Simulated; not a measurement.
The cost of calculations on MnInF3

The system is a periodic cell of composition MnInF3. A relaxation of cell and atoms at the r²SCAN level (5 atoms, 6×6×6 k mesh) needed 23 min, on 1 thread of an Arm Neoverse V2.

Starting cell: 5 atoms, edges of 4.309, 4.311 and 4.313 Å, angles of 89.8°, 89.5° and 89.9°, 16.02 Å³ per atom. Relaxations of cell and atoms, run with an electronic-structure code. Further output: populations. Settings: a 6×6×6 k mesh; spin-polarised.

Method  Basis        Relaxed volume (Å³/atom)  Gap (eV)  Net moment (μB)  Wall time  Hardware                                               Notes
PBE     PAW, 420 eV  15.96                     1.34      5.00             6.6 min    1 thread, Intel Xeon Platinum 8488C (Sapphire Rapids)  also fields on a grid
r²SCAN  PAW, 500 eV  15.31                     2.29      5.00             23 min     1 thread, Arm Neoverse V2

No cost ratio is given, since the runs differ in hardware and settings.

The r²SCAN run was launched with:
    dft run input.yaml --threads 1 --pin off --max-ram 3072MiB --backend cpu --events-out ev --progress --plain --runs-dir out

Times are wall-clock times, each measured once on a host shared with other jobs, which makes it rough. The times of the program are those of a development build of December 2026. With spin, its times can include a search for a lower state. Gaps are read on the k mesh, which can miss the band edges. Some runs may not have reached the lowest state. The results hold for the settings shown, and need not be converged.
